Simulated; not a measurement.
BSiH5 at 2 levels of theory: results, times and hardware

BSiH5 has 7 atoms, and is taken here as neutral and with spin multiplicity 1. A run at the r²SCAN-D4/def2-SVP level (57 basis functions) finished in 1.9 s, on 1 thread of an Arm Neoverse N1.

Neighbour distances: B–Si 1.82 Å, Si–H 1.46 Å, B–H 1.18 Å. No bond of normal length joins BSiH3, H and H, which come within 0.79 Å. Single points, run with an electronic-structure code. Each one ran with 1 thread of an Arm Neoverse N1.

Method     Basis                    Energy (hartree)  HOMO–LUMO gap (eV)  Wall time  Notes
r²SCAN-D4  def2-SVP (57 functions)  −317.01080        1.26                1.9 s      no search from other starts
HF         STO-3G (19 functions)    −312.64571        –                   0.12 s

No cost ratio is given, since the runs differ in settings.

The r²SCAN-D4/def2-SVP run was launched with:
    dft run input.yaml --threads 1 --pin off --max-ram 2610MiB --events-out events.jsonl --progress --plain --runs-dir runs

Each time is the wall time of a single run on a shared host, where other jobs can slow it. The times of the program are those of a development build of December 2026. Unless noted, its times include a search for a lower state from other starts. Results belong to these settings; their convergence is not shown here.
